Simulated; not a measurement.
# What LDA and r²SCAN cost for Au36C

The system is a supercell of composition Au36C. A run at the r²SCAN level (37 atoms, 2×2×2 k mesh) needed 5.9 s, on one NVIDIA H100 GPU and 2 threads of an AMD EPYC 7R13 (Zen 3). Every run below took under ten seconds.

Cell: 37 atoms, edges of 8.821, 8.821 and 11.762 Å, angles of 60°, 17.49 Å³ per atom. Single points with forces, computed with an electronic-structure code. Settings: a 2×2×2 k mesh; no spin polarisation. Hardware for each run: one NVIDIA H100 GPU and 2 threads of an AMD EPYC 7R13 (Zen 3).

| Method | Basis | Gap (eV) | Largest force (eV/Å) | Wall time |
| --- | --- | --- | --- | --- |
| LDA | PAW (an earlier set), 420 eV | none | 0.050 | 4.6 s |
| PBEsol | PAW (an earlier set), 420 eV | none | 0.036 | 6.0 s |
| r²SCAN | PAW (an earlier set), 500 eV | none | 0.123 | 5.9 s |

No ratio to LDA is drawn for r²SCAN, since the runs differ in settings.

Each time is the wall time of a single run on a shared host, where other jobs can slow it. Other jobs may have used the GPU too. The program was a development build of December 2026, and later builds may differ in speed. The results hold for the settings shown, and need not be converged.
